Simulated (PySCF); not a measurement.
# Si5NH11 at 2 levels of theory: results, times and hardware

Si5NH11 (SMILES N[SiH]1[SiH2][SiH2][SiH2][SiH2]1) has 17 atoms, and is taken here as neutral and with spin multiplicity 1. An NMR calculation at the PBE0/pcSseg-1 level (192 basis functions) needed 28 s in PySCF, on 1 thread of an Arm Neoverse V1. Every run below took under five minutes.

Neighbour distances: Si–Si 2.33 to 2.34 Å, Si–N 1.73 Å, Si–H 1.47 to 1.48 Å, N–H 1.01 Å. NMR calculations with field gradients, computed with PySCF 2.14.0 (with in-house routines). Settings: pcSseg-1 (192 functions); density fitting. Each run used 1 thread of an Arm Neoverse V1.
- OLYP (also a triplet excitation): 59 s; mean H shielding 28.72 ppm, HOMO–LUMO gap 3.91 eV
- PBE0: 28 s; mean H shielding 28.68 ppm, HOMO–LUMO gap 5.85 eV

No ratio is drawn from the two times, since the runs differ in settings.

Times are wall-clock times, each measured once on a shared host, where other jobs can slow it. The results hold for the settings shown, and need not be converged.
